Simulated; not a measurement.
How long does r²SCAN take for Ga2BiN?

The system is a crystal of composition Ga2BiN. A run at the r²SCAN level (4 atoms, 10×10×10 k mesh) took 91 s, on 2 threads of an Arm Neoverse N1.

Cell: 4 atoms, space group R3m, edges of 9.149 Å, angles of 20.2°, 20.00 Å³ per atom. Single points with forces, stress, bands on a path and fields on a grid, computed with an electronic-structure code. Settings: a 10×10×10 k mesh; no spin polarisation. Each run used 2 threads of an Arm Neoverse N1.

Method  Basis        Gap (eV)  Pressure (GPa)  Largest force (eV/Å)  Wall time
PBE     PAW, 420 eV  none      2.6             0.312                 40 s
r²SCAN  PAW, 500 eV  none      0.0             0.113                 91 s

No cost ratio is given, since the runs differ in settings.

Starting cell: 4 atoms, space group R3m, edges of 7.145 Å, angles of 30.1°, 20.36 Å³ per atom. Relaxation of cell and atoms, run with an electronic-structure code. Settings: plane waves to 500 eV with PAW; a 12×12×12 k mesh; no spin polarisation. r²SCAN took 28 min on 1 thread of an Intel Xeon at 2.7 GHz. Result: relaxed volume 20.27 Å³/atom, no gap.

The r²SCAN (single point) run was launched with:
    dft run input.yaml --threads 2 --pin off --max-ram 2211MiB --backend cpu --events-out ev --progress --plain --runs-dir out

Times are wall-clock times, each measured once on a host shared with other jobs, which makes it rough. The program was a development build of December 2026, and later builds may differ in speed. The results hold for the settings shown, and need not be converged.
